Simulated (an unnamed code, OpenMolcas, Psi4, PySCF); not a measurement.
SnS: results and run times by method

SnS (SMILES [S][Sn]) has 2 atoms, and is taken here as neutral and with spin multiplicity 3, which need not be its ground state. A run at the full CI/STO-3G level (36 basis functions) finished in 11 s in the unnamed code, on 1 thread of an Arm Neoverse V1.

Neighbour distances: Sn–S 2.21 Å. Single points, computed with the unnamed code. Settings: unrestricted.

Method    Basis                     Energy (hartree)  Correlation energy (hartree)  Wall time  Hardware                   Notes
PBE       def2-TZVP (87 functions)  −612.27853        –                             37 s       1 thread, Arm Neoverse V2  core potential
SVWN5     def2-TZVP (87 functions)  −610.75256        –                             17 s       1 thread, Arm Neoverse V2  core potential
r²SCAN    def2-TZVP (87 functions)  −612.50386        –                             83 s       1 thread, Arm Neoverse V2  core potential
HF        def2-TZVP (87 functions)  −610.87752        –                             11 s       1 thread, Arm Neoverse V2  core potential
B3LYP     def2-TZVP (87 functions)  −612.54150        –                             32 s       1 thread, Arm Neoverse V2  core potential
HSE06     def2-TZVP (87 functions)  −612.31003        –                             33 s       1 thread, Arm Neoverse V2  core potential
ωB97M-V   def2-TZVP (87 functions)  −612.38214        –                             2.5 min    1 thread, Arm Neoverse V2  core potential
PBE-QIDH  def2-TZVP (87 functions)  −612.02907        –                             24 s       1 thread, Arm Neoverse V2  9 frozen orbitals; core potential
MP2       def2-TZVP (87 functions)  −611.29701        −0.41949                      14 s       1 thread, Arm Neoverse V2  9 frozen orbitals; core potential
RPA@PBE   def2-TZVP (87 functions)  −611.49240        −0.65396                      47 s       1 thread, Arm Neoverse V2  9 frozen orbitals; core potential
CCSD(T)   def2-TZVP (87 functions)  −611.32752        −0.45000                      31 s       1 thread, Arm Neoverse V2  9 frozen orbitals; core potential
full CI   STO-3G (36 functions)     −6356.45342       –                             11 s       1 thread, Arm Neoverse V1  23 frozen orbitals

No ratio to PBE/def2-TZVP is drawn for the higher levels, because of different hardware or settings or searches for a lower state. MP2/def2-TZVP gives 93 % of the correlation energy of CCSD(T)/def2-TZVP.

The geometry is the same as above. Single points, run with Psi4 1.11. Settings: def2-TZVP (87 functions); unrestricted; core potential.

Method      Energy (hartree)  Correlation energy (hartree)  Dipole (D)  Hardware                                       Notes
PBE         −612.27798        –                             0.34        1 thread, Intel Xeon 6975P-C (Granite Rapids)
r²SCAN      −612.50402        –                             0.33        1 thread, Intel Xeon 6975P-C (Granite Rapids)
HF          −610.85496        –                             3.18        1 thread, AMD EPYC 7R43 (Zen 3)                also forces
PBE0        −612.31093        –                             2.56        1 thread, Intel Xeon 6975P-C (Granite Rapids)  also forces
DSD-PBEP86  −611.78383        –                             –           1 thread, Intel Xeon 6975P-C (Granite Rapids)  9 frozen orbitals; density fitting for correlation
MP2         −611.29291        −0.43796                      –           1 thread, AMD EPYC 7R43 (Zen 3)                9 frozen orbitals
MP3         −611.29711        −0.44216                      –           1 thread, Intel Xeon 6975P-C (Granite Rapids)  9 frozen orbitals
CCSD        −611.30238        −0.44743                      –           1 thread, AMD EPYC 7R43 (Zen 3)                9 frozen orbitals

MP2 gives 98 % of the correlation energy of CCSD.

The geometry is the same as above. Single points, computed with PySCF 2.14.0. Settings: def2-TZVP (87 functions); unrestricted; core potential. Hardware for each run: 1 thread of an Arm Neoverse V1.

Method   Energy (hartree)  Correlation energy (hartree)  Dipole (D)  Notes
PBE      −612.27798        –                             0.34
r²SCAN   −612.50385        –                             0.33
PBE0     −612.31093        –                             2.56
B2PLYP   −612.11584        –                             –           9 frozen orbitals
CCSD(T)  −611.31709        −0.45134                      –           9 frozen orbitals

The geometry is the same as above. Single points, computed with OpenMolcas 26.06. Settings: def2-TZVP (87 functions); unrestricted; core potential. Each run used 1 thread of an Arm Neoverse V1.

Method  Energy (hartree)  Dipole (D)
PBE     −612.27799        0.34
r²SCAN  −612.49721        2.45
HF      −610.85496        3.18
B3LYP   −612.53407        2.39

At the same numerical settings on the same kind of machine, B3LYP took about as long as PBE. No ratio to PBE is drawn for r²SCAN, because of possibly different loads on the hosts.

The full CI/STO-3G run was launched with:
    dft run in.yaml --threads 1 --pin off --max-ram 2610MiB --events-out events.jsonl --progress --plain --runs-dir runs

Times are wall-clock times, each measured once on a shared host, where other jobs can slow it. The unnamed code was a development build of December 2026, and later builds may differ in speed. Unless noted, its times include a search for a lower state from other starts. Results belong to these settings; their convergence is not shown here.
